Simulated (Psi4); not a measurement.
B2PH5 at 4 levels of theory: results, times and hardware

B2PH5 (SMILES BPB) has 8 atoms, and is taken here as neutral and with spin multiplicity 3, which need not be its ground state. A run at the B3LYP/def2-SVPD level (104 basis functions) took 24 s in Psi4, on 1 thread of an Intel Xeon 6975P-C (Granite Rapids). Every run below took under five minutes.

Neighbour distances: B–P 1.80 Å, P–H 1.38 Å, B–H 1.17 Å. Single points, run with Psi4 1.11. Settings: def2-SVPD (104 functions); unrestricted. Hardware for each run: 1 thread of an Intel Xeon 6975P-C (Granite Rapids).

Method  Energy (hartree)  Dipole (D)  Wall time  Notes
M06-L   −393.76378        1.89        54 s
r²SCAN  −393.70417        1.98        63 s       also forces
B3LYP   −393.79442        2.00        24 s
PBE0    −393.55890        2.00        29 s       also forces

On like hardware and at like settings, B3LYP took about 0.45 times as long as M06-L. A ratio under one can come from fewer iterations or a quieter host. No ratio to M06-L is drawn for PBE0, since the runs differ in settings.

The B3LYP run was launched with:
    psi4 b2h5p.dat b2h5p.out -n 1

Times are wall-clock times, each measured once on a host shared with other jobs, which makes it rough. Results belong to these settings; their convergence is not shown here.
